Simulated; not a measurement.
SnNH5S: results and run times by method

SnNH5S has 8 atoms, and is taken here as neutral and with spin multiplicity 1. A run at the r²SCAN-D4/def2-SVP level (83 basis functions) needed 1.4 s, on 2 threads of an Arm Neoverse V1. Every run below took under ten seconds.

Neighbour distances: Sn–N 2.02 Å, Sn–H 1.87 Å, S–H 1.33 Å, N–H 1.01 Å. No bond of normal length joins SnNH3 and H2S, which come within 1.97 Å. Single points, computed with an electronic-structure code. Each run used 2 threads of an Arm Neoverse V1.

Method     Basis                    Energy (hartree)  Wall time  Notes
r²SCAN-D4  def2-SVP (83 functions)  −670.08524        1.4 s      no search from other starts; core potential
HF         STO-3G (46 functions)    −6413.04442       0.32 s

No ratio is drawn from the two times, since the runs differ in settings.

The r²SCAN-D4/def2-SVP run was launched with:
    dft run input.yaml --threads 2 --pin off --max-ram 4350MiB --events-out events.jsonl --progress --plain --runs-dir runs

Each time is the wall time of a single run on a shared host, where other jobs can slow it. The times of the program are those of a development build of December 2026. Unless noted, its times include a search for a lower state from other starts. Results belong to these settings; their convergence is not shown here.
